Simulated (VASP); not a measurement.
# How long does r²SCAN take for Na3Yb?

The system is a crystal of composition Na3Yb. A run at the r²SCAN level (4 atoms, 5×5×5 k mesh) finished in 7.9 min in VASP, with 1 MPI rank on an Intel Xeon Platinum 8488C (Sapphire Rapids).

Starting cell: 4 atoms, space group Pm-3m, edges of 5.415 Å, angles of 90°, 39.69 Å³ per atom. Relaxation of cell and atoms, computed with VASP 6.6.1. Settings: plane waves to 600 eV with PAW (Na_pv, Yb); an 8×8×8 k mesh; no spin polarisation. PBEsol took 50 min with 1 MPI rank on an Intel Xeon. Result: relaxed volume 37.30 Å³/atom, no gap.

Another cell: 4 atoms, space group Pm-3m, edges of 4.488 Å, angles of 90°, 22.60 Å³ per atom. Single point, computed with VASP 6.6.1. Settings: plane waves to 800 eV with PAW (Na_pv, Yb); a 5×5×5 k mesh; no spin polarisation. r²SCAN took 7.9 min with 1 MPI rank on an Intel Xeon Platinum 8488C (Sapphire Rapids). Result: no gap, pressure 13.6 GPa.

The time of r²SCAN includes a first step with PBE, which took 66 s.

Each step of the r²SCAN run was launched with `mpirun -np 1 vasp_std > vasp.out`.

Times are wall-clock times, each measured once on a host shared with other jobs, which makes it rough. Results belong to these settings; their convergence is not shown here.
